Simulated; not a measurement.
# C3H7AlOSi: results and run times by method

C3H7AlOSi has 13 atoms, and is taken here as neutral and with spin multiplicity 1. A run at the CCSD(T)/def2-TZVPP level (306 basis functions) took 13 min, on 4 threads of an Arm Neoverse V2.

Neighbour distances include: Al–Si 2.44 Å, Al–O 1.97 Å, Al–C 1.94 Å, C–O 1.25 Å. Single points, computed with an electronic-structure code. Hardware for each run: 4 threads of an Arm Neoverse V2.

| Method | Basis | Energy (hartree) | Correlation energy (hartree) | HOMO–LUMO gap (eV) | Dipole (D) | Wall time | Notes |
| --- | --- | --- | --- | --- | --- | --- | --- |
| PBE-D4 | def2-TZVPP (306 functions) | −725.19759 | – | 2.66 | 1.74 | 3.2 s | also forces |
| r²SCAN-D4 | def2-TZVPP (306 functions) | −725.55394 | – | 3.13 | 1.79 | 6.0 s | also forces |
| PBE0-D4 | def2-TZVPP (306 functions) | −725.25867 | – | 5.15 | – | 4.1 s |  |
| ωB97M-V | def2-TZVPP (306 functions) | −725.59719 | – | 9.58 | 1.84 | 15 s | also forces |
| ωB97X-V | def2-TZVPP (306 functions) | −725.57125 | – | 9.90 | – | 9.5 s |  |
| B2PLYP | def2-TZVPP (306 functions) | −725.32179 | – | – | – | 7.5 s | 14 frozen orbitals |
| MP2 | def2-QZVPP (578 functions) | −724.43393 | −0.96640 | – | – | 29 s | 14 frozen orbitals |
| CCSD(T) | def2-TZVPP (306 functions) | −724.44490 | −1.00198 | – | – | 13 min | 14 frozen orbitals |

With matching settings and hardware, r²SCAN-D4/def2-TZVPP took about 1.9 times as long as PBE-D4/def2-TZVPP, and ωB97M-V/def2-TZVPP about 4.5 times. No ratio to PBE-D4/def2-TZVPP is drawn for the other higher levels, since the runs differ in settings.

The CCSD(T)/def2-TZVPP run was launched with `dft run in.yaml --threads 4 --pin off --events-out ev --progress --plain --max-ram 10444MiB`.

Times are wall-clock times, each measured once on a host shared with other jobs, which makes it rough. The times of the program are those of a development build of December 2026. Unless noted, its times include a search for a lower state from other starts. Results belong to these settings; their convergence is not shown here.
